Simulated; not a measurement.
# AlSiH3O3F4 at 10 levels of theory: results, times and hardware

AlSiH3O3F4 has 12 atoms, and is taken here as neutral and with spin multiplicity 1. A run at the CCSD(T)/def2-TZVPP level took 12 s, on one NVIDIA H100 GPU and 2 threads of an AMD EPYC 7R13 (Zen 3).

Neighbour distances include: Al–Si 2.89 Å, Si–F 1.60 to 1.90 Å, Si–O 1.74 Å, Al–F 1.80 Å. Single points, run with an electronic-structure code. Settings: def2-TZVPP.

| Method | Energy (hartree) | Dipole (D) | Wall time | Hardware | Notes |
| --- | --- | --- | --- | --- | --- |
| LDA | −1153.24011 | 2.83 | 1.5 s | 8 threads, Intel Xeon Platinum 8488C (Sapphire Rapids) | also forces |
| PBE-D4 | −1158.67285 | 2.76 | 1.9 s | 8 threads, Intel Xeon Platinum 8488C (Sapphire Rapids) | also forces |
| B97M-V | −1159.22714 | 2.80 | 5.4 s | 8 threads, Intel Xeon Platinum 8488C (Sapphire Rapids) | also forces |
| r²SCAN-D4 | −1159.26457 | 2.81 | 3.3 s | 8 threads, Intel Xeon Platinum 8488C (Sapphire Rapids) | also forces |
| B3LYP-D4 | −1159.62904 | 2.83 | 4.0 s | 8 threads, Intel Xeon Platinum 8488C (Sapphire Rapids) | also forces |
| PBE0-D4 | −1158.72136 | 2.84 | 3.9 s | 8 threads, Intel Xeon Platinum 8488C (Sapphire Rapids) | also forces |
| ωB97M-V | −1159.39850 | 2.81 | 7.7 s | 8 threads, Intel Xeon Platinum 8488C (Sapphire Rapids) | also forces |
| B2PLYP | −1159.00304 | – | 5.2 s | 8 threads, Intel Xeon Platinum 8488C (Sapphire Rapids) |  |
| MP2 | −1157.67195 | – | 3.9 s | 8 threads, Intel Xeon Platinum 8488C (Sapphire Rapids) |  |
| CCSD(T) | −1157.73806 | – | 12 s | 1 × NVIDIA H100 + 2 threads, AMD EPYC 7R13 (Zen 3) |  |

On like hardware and at like settings, r²SCAN-D4 took about 1.7 times as long as PBE-D4, and ωB97M-V about 4.0 times. No ratio to PBE-D4 is drawn for B2PLYP, MP2 or CCSD(T), since the runs differ in hardware or settings.

The MP2 run was launched with `dft run input.yaml --threads 8 --pin off --max-ram 18432MiB --backend cpu --events-out ev --progress --plain --runs-dir out`.

Each time is the wall time of a single run on a shared host, where other jobs can slow it. Other jobs may have used the GPU too. The times of the program are those of a development build of December 2026. Unless noted, its times include a search for a lower state from other starts. Results belong to these settings; their convergence is not shown here.
